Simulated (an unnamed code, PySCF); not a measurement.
# C5H12S: results and run times by method

C5H12S (SMILES CCCSCC) has 18 atoms, and is taken here as neutral and with spin multiplicity 1. A run at the CCSD(T)/def2-TZVPP level (365 basis functions) finished in 18 s in the unnamed code, on one NVIDIA H100 GPU and 2 threads of an AMD EPYC 7R13 (Zen 3).

Neighbour distances: C–S 1.80 to 1.81 Å, C–C 1.52 Å, C–H 1.09 Å. Single points, run with the unnamed code. Each run used one NVIDIA H100 GPU and 2 threads of an AMD EPYC 7R13 (Zen 3).

| Method | Basis | Energy (hartree) | Correlation energy (hartree) | HOMO–LUMO gap (eV) | Dipole (D) | Wall time | Notes |
| --- | --- | --- | --- | --- | --- | --- | --- |
| LDA | def2-TZVPP (365 functions) | −592.77540 | – | 5.01 | – | 8.1 s |  |
| revPBE-D4 | def2-TZVPP (365 functions) | −595.94690 | – | 5.15 | – | 4.6 s |  |
| B97M-V | def2-TZVPP (365 functions) | −595.94483 | – | 5.59 | – | 8.5 s |  |
| r²SCAN-D4 | def2-TZVPP (365 functions) | −595.88777 | – | 5.80 | 1.74 | 6.5 s | also forces |
| BHLYP-D4 | def2-TZVPP (365 functions) | −595.92149 | – | 8.86 | – | 4.5 s |  |
| HSE06-D4 | def2-TZVPP (365 functions) | −595.64443 | – | 6.35 | – | 5.5 s |  |
| PBE0-D4 | def2-TZVPP (365 functions) | −595.66565 | – | 7.13 | – | 7.5 s |  |
| B2PLYP | def2-TZVPP (365 functions) | −595.71537 | – | – | – | 9.0 s | 10 frozen orbitals |
| MP2 | def2-QZVPP (715 functions) | −595.09950 | −1.13474 | – | – | 13 s | 10 frozen orbitals |
| RPA@PBE | def2-TZVPP (365 functions) | −595.68587 | −1.80264 | – | – | 12 s | 10 frozen orbitals |
| CCSD(T) | def2-TZVPP (365 functions) | −595.12632 | −1.18238 | – | – | 18 s | 10 frozen orbitals |

No ratio to LDA/def2-TZVPP is drawn for the higher levels, because of different settings or a GPU on a shared host.

Another geometry was used too. Neighbour distances: C–S 1.82 to 1.83 Å, C–C 1.52 Å, C–H 1.09 Å. Single points, run with PySCF 2.14.0. Settings: 6-31G* (112 functions).

| Method | Energy (hartree) | Correlation energy (hartree) | HOMO–LUMO gap (eV) | Dipole (D) | Hardware | Notes |
| --- | --- | --- | --- | --- | --- | --- |
| PBE | −595.46062 | – | 5.35 | 1.80 | 1 thread, Intel Xeon at 2.5 GHz (Skylake/Cascade Lake) |  |
| TPSS | −595.98774 | – | 5.67 | 1.82 | 1 thread, Intel Xeon at 2.5 GHz (Skylake/Cascade Lake) |  |
| B3LYP | −595.94791 | – | 7.15 | 1.78 | 1 thread, Intel Xeon at 2.7 GHz |  |
| B2PLYP | −595.51278 | – | – | – | 1 thread, Intel Xeon at 2.7 GHz | 10 frozen orbitals |
| CCSD(T) | −594.71413 | −0.87895 | – | – | 1 thread, Intel Xeon at 2.5 GHz (Skylake/Cascade Lake) | 10 frozen orbitals |

The CCSD(T)/def2-TZVPP run was launched with `dft run in.yaml --threads 2 --pin off --events-out ev --progress --plain --max-ram 32768MiB --backend cuda --devices 0, --max-vram 18GiB`.

Times are wall-clock times, each measured once on a host shared with other jobs, which makes it rough. Other jobs may have used the GPU too. The times of the unnamed code are those of a development build of December 2026. Unless noted, its times include a search for a lower state from other starts. Results belong to these settings; their convergence is not shown here.
